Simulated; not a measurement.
# How long does PBE0 take for SnH2O3?

SnH2O3 has 6 atoms, and is taken here with a charge of +1 and with spin multiplicity 2. A run at the PBE0-D4/def2-TZVP level (155 basis functions) took 2.6 s, on 4 threads of an Arm Neoverse V1, building on an earlier run. Every run below took under ten seconds.

Neighbour distances: Sn–O 1.96 to 2.45 Å, O–O 1.32 Å, O–H 0.98 to 1.00 Å. Single points, computed with an electronic-structure code. Settings: def2-TZVP (155 functions); unrestricted; no search from other starts; core potential; started from an earlier run. Each run used 4 threads of an Arm Neoverse V1.

| Method | Energy (hartree) | Wall time |
| --- | --- | --- |
| PBE-D4 | −440.71153 | 1.8 s |
| PBE0-D4 | −440.69354 | 2.6 s |

No cost ratio is given, because of a start from an earlier run.

The PBE0-D4 run was launched with `dft run in.yaml --threads 4 --pin off --events-out ev --progress --plain --max-ram 3916MiB`.

Each time is the wall time of a single run on a shared host, where other jobs can slow it. The program was a development build of December 2026, and later builds may differ in speed. Results belong to these settings; their convergence is not shown here.
